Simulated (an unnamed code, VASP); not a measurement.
# LaAlGe at 2 levels of theory: results, times and hardware

The system is a periodic cell of composition LaAlGe. A run at the r²SCAN level (30 atoms, 3×3×3 k mesh) took 4.0 h in VASP, with 1 MPI rank on an AMD EPYC (Zen 5).

Cell: 30 atoms, space group I4_1md, edges of 9.639, 9.639 and 10.035 Å, angles of 118.7°, 118.7° and 90°, 22.81 Å³ per atom. Single point with forces and stress, run with the unnamed code. Settings: plane waves to 420 eV with PAW; a 3×3×3 k mesh; no spin polarisation; PBEsol. Result: gap 0.10 eV, pressure 0.0 GPa, largest force 0.011 eV/Å.

Another cell: 30 atoms, space group I4_1md, edges of 9.787, 9.787 and 10.118 Å, angles of 118.9°, 118.9° and 90°, 23.57 Å³ per atom. Single point with forces and stress, run with VASP 6.6.1. Settings: plane waves to 550 eV with PAW (Al, Ge_d, La); a 3×3×3 k mesh; no spin polarisation. r²SCAN took 4.0 h with 1 MPI rank on an AMD EPYC (Zen 5). Result: gap 0.03 eV, pressure −0.1 GPa, largest force 0.031 eV/Å.

The time of r²SCAN includes a first step with PBE, which took 34 min.

Each step of the r²SCAN run was launched with `mpirun -np 1 vasp_std > vasp.out`.

Times are wall-clock times, each measured once on a shared host, where other jobs can slow it. The unnamed code was a development build of December 2026. Gaps are read on the k mesh, which can miss the band edges. The results hold for the settings shown, and need not be converged.
